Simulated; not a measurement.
# How long does CCSD(T) take for GaSi3HF?

GaSi3HF (SMILES F[Si]1=[Si]=[Si][GaH]1) has 6 atoms, and is taken here as neutral and with spin multiplicity 2. A run at the CCSD(T)/def2-SVP level (105 basis functions) needed 59 s, on 2 threads of an Arm Neoverse V2.

Neighbour distances: Ga–Si 2.37 to 2.38 Å, Si–Si 2.25 to 2.27 Å, Si–F 1.64 Å, Ga–H 1.56 Å. Single points, computed with an electronic-structure code. Settings: unrestricted. Each run used 2 threads of an Arm Neoverse V2.

| Method | Basis | Energy (hartree) | Correlation energy (hartree) | Wall time | Notes |
| --- | --- | --- | --- | --- | --- |
| MP2 | def2-TZVPP (219 functions) | −2890.85830 | −0.77055 | 1.7 min | 25 frozen orbitals |
| CCSD(T) | def2-SVP (105 functions) | −2890.10637 | −0.70440 | 59 s | 25 frozen orbitals |

No cost ratio is given, since the runs differ in settings. ⟨S²⟩ of the unrestricted determinant reaches 1.33, against 0.75 for a pure spin state. The T1 diagnostic reaches 0.052, so coupled cluster is less dependable here than usual.

The CCSD(T)/def2-SVP run was launched with `dft run input.yaml --threads 2 --pin off --max-ram 4350MiB --events-out events.jsonl --progress --plain --runs-dir runs`.

Each time is the wall time of a single run on a shared host, where other jobs can slow it. The program was a development build of December 2026, and later builds may differ in speed. Unless noted, its times include a search for a lower state from other starts. The results hold for the settings shown, and need not be converged.
